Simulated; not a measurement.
# Timings for In5P5H18: PBE, MP2 and more

In5P5H18 has 28 atoms, and is taken here as neutral and with spin multiplicity 1. A run at the MP2/def2-SVP level (310 basis functions) needed 36 s, on 4 threads of an Arm Neoverse V1, building on an earlier run. Every run below took under a minute.

Neighbour distances: In–P 2.53 to 2.66 Å, In–H 1.72 to 1.73 Å, P–H 1.42 Å. Single points, computed with an electronic-structure code. Settings: no search from other starts. Each run used 4 threads of an Arm Neoverse V1.
- PBE-D4 (def2-SVP, 310 functions; core potential; started from an earlier run; also forces): 16 s; energy −2666.97321 hartree, HOMO–LUMO gap 4.12 eV, dipole 4.12 D
- r²SCAN-D4 (def2-SVP, 310 functions; core potential; started from an earlier run): 29 s; energy −2668.00979 hartree, HOMO–LUMO gap 4.60 eV
- HF (STO-3G, 198 functions): 15 s; energy −30109.81977 hartree, HOMO–LUMO gap 14.00 eV
- PBE0-D4 (def2-SVP, 310 functions; core potential; started from an earlier run): 26 s; energy −2667.15655 hartree, HOMO–LUMO gap 5.83 eV
- MP2 (def2-SVP, 310 functions; 45 frozen orbitals; core potential; started from an earlier run): 36 s; energy −2660.84299 hartree, correlation energy −1.11506 hartree

No ratio to PBE-D4/def2-SVP is drawn for r²SCAN-D4/def2-SVP, PBE0-D4/def2-SVP or MP2/def2-SVP, since the runs differ in settings.

The MP2/def2-SVP run was launched with `dft run in.yaml --threads 4 --pin off --events-out ev --progress --plain --max-ram 6963MiB`.

Times are wall-clock times, each measured once on a host shared with other jobs, which makes it rough. The times of the program are those of a development build of December 2026. The results hold for the settings shown, and need not be converged.
